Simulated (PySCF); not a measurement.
# How long does B3LYP take for C5H7F2N?

C5H7F2N (SMILES N=C1CC(C(F)F)C1) has 15 atoms, and is taken here as neutral and with spin multiplicity 1. An NMR calculation at the B3LYP/IGLO-II level (218 basis functions) took 28 s in PySCF, on 1 thread of an Arm Neoverse V2. Every run below took under a minute.

Neighbour distances include: C–F 1.36 Å, C–N 1.25 Å, C–C 1.50 to 1.54 Å, N–H 1.02 Å. NMR calculations with field gradients, computed with PySCF 2.14.0 (with in-house routines). Settings: IGLO-II (218 functions); density fitting.
- B3LYP (also fields on a grid): 28 s on 1 thread of an Arm Neoverse V2; mean C shielding 99.3 ppm, mean H shielding 27.95 ppm, HOMO–LUMO gap 6.57 eV
- PBE0: 28 s on 1 thread of an Arm Neoverse V1; mean C shielding 105.5 ppm, mean H shielding 27.76 ppm, HOMO–LUMO gap 7.05 eV

No ratio is drawn from the two times, since the runs differ in hardware and settings.

Times are wall-clock times, each measured once on a shared host, where other jobs can slow it. The results hold for the settings shown, and need not be converged.
